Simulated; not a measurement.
# How long does PBE0 take for C2HAlCl2?

C2HAlCl2 has 6 atoms, and is taken here as neutral and with spin multiplicity 3, which need not be its ground state. A run at the PBE0-D4/def2-TZVP level (179 basis functions) took 8.0 s, on 4 threads of an Arm Neoverse V2.

Neighbour distances: Al–Cl 2.08 Å, Al–C 1.89 Å, C–C 1.22 Å, C–H 1.08 Å. Single points, computed with an electronic-structure code. Settings: def2-TZVP (179 functions); unrestricted; no search from other starts. Hardware for each run: 4 threads of an Arm Neoverse V2.
- PBE-D4 (started from an earlier run): 5.5 s; energy −1239.01893 hartree
- r²SCAN-D4 (started from an earlier run): 12 s; energy −1239.50594 hartree
- PBE0-D4: 8.0 s; energy −1239.12218 hartree

No ratio to PBE-D4 is drawn for r²SCAN-D4 or PBE0-D4, because of different settings or a start from an earlier run.

The PBE0-D4 run was launched with `dft run in.yaml --threads 4 --pin off --events-out ev --progress --plain --max-ram 3916MiB`.

Each time is the wall time of a single run on a shared host, where other jobs can slow it. The times of the program are those of a development build of December 2026. The results hold for the settings shown, and need not be converged.
